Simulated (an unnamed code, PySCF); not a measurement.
# The cost of calculations on C2ClF5

C2ClF5 (SMILES FC(F)(F)C(F)(F)Cl) has 8 atoms, and is taken here as neutral and with spin multiplicity 3, which need not be its ground state. A run at the CCSD(T)/def2-SVP level (116 basis functions) needed 16 min in the unnamed code, on 1 thread of an Arm Neoverse V1.

Neighbour distances: C–Cl 1.75 Å, C–F 1.32 to 1.33 Å, C–C 1.55 Å. Single points, run with the unnamed code. Settings: def2-SVP (116 functions); unrestricted. Each run used 1 thread of an Arm Neoverse V1.

| Method | Energy (hartree) | Correlation energy (hartree) | Wall time | Notes |
| --- | --- | --- | --- | --- |
| PBE | −1034.02282 | – | 97 s |  |
| revPBE | −1034.48191 | – | 86 s |  |
| r²SCAN | −1034.48107 | – | 5.2 min |  |
| HF | −1031.54304 | – | 44 s |  |
| B3LYP | −1034.75625 | – | 89 s |  |
| PBE0 | −1034.05036 | – | 81 s |  |
| ωB97X | −1034.62276 | – | 5.7 min |  |
| B2PLYP | −1034.15412 | – | 1.8 min | 12 frozen orbitals |
| MP2 | −1032.81961 | −1.27656 | 38 s | 12 frozen orbitals |
| CCSD(T) | −1032.88090 | −1.33786 | 16 min | 12 frozen orbitals |

No ratio to PBE is drawn for the higher levels, because of different settings or searches for a lower state. MP2 gives 95 % of the correlation energy of CCSD(T).

Another geometry was used too. Neighbour distances: C–Cl 1.77 Å, C–F 1.33 to 1.34 Å, C–C 1.56 Å. Single points, run with PySCF 2.14.0. Settings: def2-SVP (116 functions); unrestricted. Each run used 1 thread of an Arm Neoverse V1.

| Method | Energy (hartree) | Dipole (D) | Notes |
| --- | --- | --- | --- |
| PBE | −1034.03203 | 0.87 |  |
| r²SCAN | −1034.49049 | 1.42 |  |
| B3LYP | −1034.76637 | 1.92 |  |
| B2PLYP | −1034.16446 | – | 12 frozen orbitals |

The CCSD(T) run was launched with `dft run job.yaml --threads 1 --pin off --max-ram 3480MiB --events-out events.jsonl --progress --plain --runs-dir runs`.

Times are wall-clock times, each measured once on a shared host, where other jobs can slow it. The unnamed code was a development build of December 2026, and later builds may differ in speed. Unless noted, its times include a search for a lower state from other starts. Results belong to these settings; their convergence is not shown here.
